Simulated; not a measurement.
ClF at 2 levels of theory: results, times and hardware

The system is a crystal of composition ClF. A relaxation of cell and atoms at the r²SCAN level (2 atoms, 6×6×6 k mesh) finished in 26 s, on 1 thread of an Arm Neoverse V2.

Starting cell: 2 atoms, space group F-43m, edges of 3.818 Å, angles of 60°, 19.67 Å³ per atom. Relaxations of cell and atoms, computed with an electronic-structure code. Further output: populations. Settings: a 6×6×6 k mesh; spin-polarised.

Method  Basis        Relaxed volume (Å³/atom)  Gap (eV)  Net moment (μB)  Wall time  Hardware
PBE     PAW, 420 eV  23.19                     none      2.00             14 s       1 thread, Arm Neoverse V1
r²SCAN  PAW, 500 eV  22.17                     none      2.00             26 s       1 thread, Arm Neoverse V2

No ratio is drawn from the two times, since the runs differ in hardware and settings.

The r²SCAN run was launched with:
    dft run input.yaml --threads 1 --pin off --max-ram 3072MiB --backend cpu --events-out ev --progress --plain --runs-dir out

Each time is the wall time of a single run on a host shared with other jobs, which makes it rough. The times of the program are those of a development build of December 2026. Some runs may not have reached the lowest state. Results belong to these settings; their convergence is not shown here.
